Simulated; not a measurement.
The cost of calculations on Ca3Hg2

The system is a crystal of composition Ca3Hg2. A relaxation of cell and atoms at the r²SCAN level (10 atoms, 6×6×10 k mesh) took 4.6 min, on 4 threads of an Intel Xeon at 2.5 GHz (Skylake/Cascade Lake). Every run below took under ten minutes.

Starting cell: 10 atoms, space group P4/mbm, edges of 8.533, 8.533 and 4.165 Å, angles of 90°, 30.33 Å³ per atom. Relaxations of cell and atoms, computed with an electronic-structure code. Settings: a 6×6×10 k mesh; no spin polarisation.

Method  Basis        Relaxed volume (Å³/atom)  Gap (eV)  Wall time  Hardware
PBE     PAW, 420 eV  30.85                     none      9.5 min    1 thread, Intel Xeon at 2.5 GHz (Skylake/Cascade Lake)
r²SCAN  PAW, 500 eV  30.15                     none      4.6 min    4 threads, Intel Xeon at 2.5 GHz (Skylake/Cascade Lake)

No ratio is drawn from the two times, since the runs differ in hardware and settings.

The r²SCAN run was launched with:
    dft run input.yaml --threads 4 --pin off --max-ram 8192MiB --backend cpu --events-out ev --progress --plain --runs-dir out

Each time is the wall time of a single run on a shared host, where other jobs can slow it. The program was a development build of December 2026, and later builds may differ in speed. The results hold for the settings shown, and need not be converged.
